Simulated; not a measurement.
# How long does revPBE0 take for Ge4S4?

Ge4S4 has 8 atoms, and is taken here with a charge of +1 and with spin multiplicity 4, which need not be its ground state. A run at the revPBE0/6-31G level (160 basis functions) finished in 3.6 min, on 4 threads of an Arm Neoverse V1.

Neighbour distances at the start: Ge–S 2.29 to 2.52 Å. Geometry optimisation, run with an electronic-structure code. Settings: def2-SVP (200 functions); unrestricted; no search from other starts. r²SCAN-D4 took 4.9 min on 4 threads of an Arm Neoverse V1. Result: energy −9899.06786 hartree.

The geometry is the same as at the start above. Single point with forces, run with an electronic-structure code. Settings: 6-31G (160 functions); unrestricted. revPBE0 took 3.6 min on 4 threads of an Arm Neoverse V1. Result: energy −9898.21482 hartree.

The revPBE0/6-31G run was launched with `dft run in.yaml --threads 4 --pin off --events-out ev --progress --plain --max-ram 6963MiB`.

Times are wall-clock times, each measured once on a host shared with other jobs, which makes it rough. The program was a development build of December 2026, and later builds may differ in speed. Unless noted, its times include a search for a lower state from other starts. The results hold for the settings shown, and need not be converged.
